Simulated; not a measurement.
# How long does CCSD(T) take for C2H9NSn?

C2H9NSn (SMILES [CH3][SnH]([CH3])[NH2]) has 13 atoms, and is taken here as neutral and with spin multiplicity 1. A run at the CCSD(T)/def2-TZVPP level (269 basis functions) finished in 5.3 min, on 4 threads of an Arm Neoverse V1. Every run below took under ten minutes.

Neighbour distances include: Sn–N 2.04 Å, Sn–C 2.14 to 2.15 Å, Sn–H 1.71 Å, N–H 1.01 Å. Single points, computed with an electronic-structure code. Settings: core potential. Each run used 4 threads of an Arm Neoverse V1.

| Method | Basis | Energy (hartree) | Correlation energy (hartree) | HOMO–LUMO gap (eV) | Dipole (D) | Wall time | Notes |
| --- | --- | --- | --- | --- | --- | --- | --- |
| LDA | def2-TZVPP (269 functions) | −349.14994 | – | 4.99 | – | 1.4 s |  |
| BLYP-D4 | def2-TZVPP (269 functions) | −350.62385 | – | 4.89 | – | 2.3 s |  |
| B97M-V | def2-TZVPP (269 functions) | −350.73213 | – | 5.55 | – | 11 s |  |
| r²SCAN-D4 | def2-TZVPP (269 functions) | −350.73591 | – | 5.79 | 1.37 | 5.5 s | also forces |
| HSE06-D4 | def2-TZVPP (269 functions) | −350.57176 | – | 6.44 | – | 3.7 s |  |
| PBE0-D4 | def2-TZVPP (269 functions) | −350.58248 | – | 7.20 | – | 3.3 s |  |
| r²SCANh-D4 | def2-TZVPP (269 functions) | −350.71908 | – | 6.58 | – | 5.5 s |  |
| PBE-QIDH | def2-TZVPP (269 functions) | −350.36546 | – | – | – | 7.0 s | 7 frozen orbitals |
| MP2 | def2-QZVPP (523 functions) | −350.00759 | −1.17071 | – | – | 28 s | 7 frozen orbitals |
| RPA@PBE | def2-TZVPP (269 functions) | −350.23991 | −1.46147 | – | – | 8.0 s | 7 frozen orbitals |
| CCSD(T) | def2-TZVPP (269 functions) | −349.81509 | −0.98716 | – | – | 5.3 min | 7 frozen orbitals |

With matching settings and hardware, PBE-QIDH/def2-TZVPP took about 4.8 times as long as LDA/def2-TZVPP, RPA@PBE/def2-TZVPP about 5.5 times and CCSD(T)/def2-TZVPP about 220 times. No ratio to LDA/def2-TZVPP is drawn for r²SCAN-D4/def2-TZVPP or MP2/def2-QZVPP, since the runs differ in settings.

The CCSD(T)/def2-TZVPP run was launched with `dft run in.yaml --threads 4 --pin off --events-out ev --progress --plain --max-ram 10444MiB`.

Times are wall-clock times, each measured once on a shared host, where other jobs can slow it. The program was a development build of December 2026, and later builds may differ in speed. Unless noted, its times include a search for a lower state from other starts. Results belong to these settings; their convergence is not shown here.
